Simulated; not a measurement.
# What PBE and CCSD(T) cost for AlSiH4Se

AlSiH4Se (SMILES [AlH2][SiH+][SeH]) has 7 atoms, and is taken here with a charge of +1 and with spin multiplicity 1. A run at the CCSD(T)/def2-TZVPP level (188 basis functions) needed 51 s, on 2 threads of an Arm Neoverse V1.

Neighbour distances include: Si–Se 2.18 Å, Al–Si 2.55 Å, Se–H 1.47 Å, Si–H 1.48 Å. Single points, run with an electronic-structure code. Settings: def2-TZVPP (188 functions). Each one ran with 2 threads of an Arm Neoverse V1.

| Method | Energy (hartree) | Correlation energy (hartree) | HOMO–LUMO gap (eV) | Wall time | Notes |
| --- | --- | --- | --- | --- | --- |
| PBE-D4 | −2934.96807 | – | – | 2.2 s |  |
| r²SCAN-D4 | −2935.54558 | – | – | 4.7 s |  |
| B3LYP-D4 | −2935.70672 | – | – | 3.0 s |  |
| PBE0-D4 | −2935.09470 | – | 4.67 | 3.5 s |  |
| ωB97M-V | −2935.42882 | – | – | 11 s |  |
| CCSD(T) | −2933.29241 | −0.50536 | – | 51 s | 19 frozen orbitals |

At the same numerical settings on the same kind of machine, r²SCAN-D4 took about 2.2 times as long as PBE-D4, ωB97M-V about 5.1 times and CCSD(T) about 23 times.

The CCSD(T) run was launched with `dft run in.yaml --threads 2 --pin off --events-out ev --progress --plain --max-ram 4352MiB`.

Times are wall-clock times, each measured once on a shared host, where other jobs can slow it. The times of the program are those of a development build of December 2026. Unless noted, its times include a search for a lower state from other starts. The results hold for the settings shown, and need not be converged.
